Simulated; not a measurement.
C2H6FO: results and run times by method

C2H6FO (SMILES C[OH+]CF) has 10 atoms, and is taken here with a charge of +1 and with spin multiplicity 1. A run at the CCSD(T)/def2-TZVP level (160 basis functions) needed 24 s, on 2 threads of an Intel Xeon Platinum 8488C (Sapphire Rapids). Every run below took under a minute.

Neighbour distances: C–F 1.34 Å, C–O 1.44 to 1.46 Å, O–H 0.99 Å, C–H 1.09 to 1.10 Å. Single points, computed with an electronic-structure code. Each one ran with 2 threads of an Intel Xeon Platinum 8488C (Sapphire Rapids).

Method     Basis                    Energy (hartree)  Wall time  Notes
r²SCAN-D4  def2-SVP (86 functions)  −254.23549        1.1 s      no search from other starts
HF         STO-3G (26 functions)    −249.96742        0.12 s

No cost ratio is given, since the runs differ in settings.

Another geometry was used too. Neighbour distances: C–F 1.32 Å, C–O 1.47 to 1.48 Å, O–H 0.98 Å, C–H 1.10 Å. Single point, computed with an electronic-structure code. Settings: def2-TZVP (160 functions). CCSD(T) (4 frozen orbitals) took 24 s on 2 threads of an Intel Xeon Platinum 8488C (Sapphire Rapids). Result: energy −254.20892 hartree, correlation energy −0.86814 hartree.

The CCSD(T)/def2-TZVP run was launched with:
    dft run input.yaml --threads 2 --pin off --max-ram 4350MiB --events-out events.jsonl --progress --plain --runs-dir runs

Times are wall-clock times, each measured once on a shared host, where other jobs can slow it. The program was a development build of December 2026, and later builds may differ in speed. Unless noted, its times include a search for a lower state from other starts. The results hold for the settings shown, and need not be converged.
